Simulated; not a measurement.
# How long does PBE0 take for Li6H7?

Li6H7 has 13 atoms, and is taken here as neutral and with spin multiplicity 2. A run at the PBE0-D4/def2-TZVPD level (165 basis functions) took 3.5 s, on 4 threads of an Arm Neoverse V2, building on an earlier run. Every run below took under ten seconds.

Neighbour distances: Li–Li 2.32 to 3.11 Å, Li–H 1.78 to 1.97 Å. Single points, run with an electronic-structure code. Settings: def2-TZVPD (165 functions); unrestricted; no search from other starts; started from an earlier run. Each one ran with 4 threads of an Arm Neoverse V2.

| Method | Energy (hartree) | Wall time |
| --- | --- | --- |
| PBE-D4 | −49.15292 | 3.2 s |
| r²SCAN-D4 | −49.27011 | 6.0 s |
| PBE0-D4 | −49.17598 | 3.5 s |

No ratio to PBE-D4 is drawn for r²SCAN-D4 or PBE0-D4, because of a start from an earlier run.

The PBE0-D4 run was launched with `dft run in.yaml --threads 4 --pin off --events-out ev --progress --plain --max-ram 3916MiB`.

Times are wall-clock times, each measured once on a shared host, where other jobs can slow it. The times of the program are those of a development build of December 2026. Results belong to these settings; their convergence is not shown here.
